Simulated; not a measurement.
# How long does MP2 take for C3H15Si3Tb?

C3H15Si3Tb has 22 atoms, and is taken here as neutral and with spin multiplicity 7, which need not be its ground state. A run at the MP2/def2-SVP level (249 basis functions) took 2.4 min, on 4 threads of an Arm Neoverse V1, building on an earlier run. Every run below took under ten minutes.

Neighbour distances include: Tb–Si 3.06 to 3.60 Å, Tb–C 2.34 to 2.37 Å, Si–C 1.84 to 1.86 Å, Tb–H 2.42 to 2.43 Å. Single points, run with an electronic-structure code. Settings: unrestricted; core potential. Hardware for each run: 4 threads of an Arm Neoverse V1.
- PBE-D4 (def2-TZVP, 387 functions; no search from other starts; started from an earlier run): 91 s; energy −1814.91213 hartree
- r²SCAN-D4 (def2-TZVP, 387 functions; no search from other starts; started from an earlier run): 3.5 min; energy −1815.12940 hartree
- HF (def2-TZVP, 387 functions; no search from other starts; started from an earlier run; also forces): 4.8 min; energy −1810.35859 hartree, dipole 3.52 D
- PBE0-D3(BJ)-ATM (def2-mTZVPP, 282 functions; also forces): 5.3 min; energy −1814.83350 hartree, dipole 3.01 D
- PBE-QIDH (def2-TZVP, 387 functions; 22 frozen orbitals; no search from other starts; started from an earlier run): 7.4 min; energy −1814.05651 hartree
- MP2 (def2-SVP, 249 functions; 22 frozen orbitals; no search from other starts; started from an earlier run): 2.4 min; energy −1811.56024 hartree, correlation energy −1.65323 hartree

No ratio to PBE-D4/def2-TZVP is drawn for the higher levels, because of different settings or a start from an earlier run.

The MP2/def2-SVP run was launched with `dft run in.yaml --threads 4 --pin off --events-out ev --progress --plain --max-ram 6963MiB`.

Each time is the wall time of a single run on a shared host, where other jobs can slow it. The times of the program are those of a development build of December 2026. Unless noted, its times include a search for a lower state from other starts. The results hold for the settings shown, and need not be converged.
